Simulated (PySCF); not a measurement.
# The cost of calculations on C4H8BFO2

C4H8BFO2 (SMILES OB(O)C1CCC1F) has 16 atoms, and is taken here as neutral and with spin multiplicity 1. An NMR calculation at the PBE0/pcSseg-1 level (176 basis functions) took 35 s in PySCF, on 1 thread of an Arm Neoverse N1. Every run below took under a minute.

Neighbour distances include: C–F 1.39 Å, B–O 1.36 Å, C–C 1.52 to 1.55 Å, B–C 1.59 Å. NMR calculations, computed with PySCF 2.14.0 (with in-house routines). Settings: pcSseg-1 (176 functions); density fitting. Each one ran with 1 thread of an Arm Neoverse N1.

| Method | Mean C shielding (ppm) | Mean H shielding (ppm) | HOMO–LUMO gap (eV) | Wall time | Notes |
| --- | --- | --- | --- | --- | --- |
| KT2 | 138.9 | 28.11 | 7.12 | 47 s |  |
| PBE0 | 142.3 | 28.23 | 9.43 | 35 s | also field gradients |

No cost ratio is given, since the runs differ in settings.

Times are wall-clock times, each measured once on a shared host, where other jobs can slow it. The results hold for the settings shown, and need not be converged.
